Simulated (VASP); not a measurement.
# What PBEsol and r²SCAN cost for ReTlO3

The system is a crystal of composition ReTlO3. A run at the r²SCAN level (10 atoms, 6×6×3 k mesh) finished in 17 min in VASP, with 1 MPI rank on an Intel Xeon.

Starting cell: 5 atoms, space group Pm-3m, edges of 4.109 Å, angles of 90°, 13.87 Å³ per atom. Relaxation of cell and atoms, run with VASP 6.6.1. Settings: plane waves to 600 eV with PAW (O, Re, Tl_d); a 6×6×6 k mesh; no spin polarisation. PBEsol took 3.3 min with 1 MPI rank on an AMD EPYC 7R13 (Zen 3). Result: relaxed volume 12.34 Å³/atom, no gap.

Another cell: 10 atoms, space group Pm-3m, edges of 4.008, 4.008 and 8.016 Å, angles of 90°, 12.88 Å³ per atom. Single point with populations, run with VASP 6.6.1. Settings: plane waves to 660 eV with PAW (O, Re, Tl_d); a 6×6×3 k mesh; spin-polarised. r²SCAN took 17 min with 1 MPI rank on an Intel Xeon. Result: no gap, pressure −6.1 GPa, net moment 1.00 μB.

The time of r²SCAN includes a first step with PBE, which took 6.5 min.

Each step of the r²SCAN run was launched with `mpirun -np 1 vasp_std > vasp.out`.

Times are wall-clock times, each measured once on a shared host, where other jobs can slow it. Results belong to these settings; their convergence is not shown here.
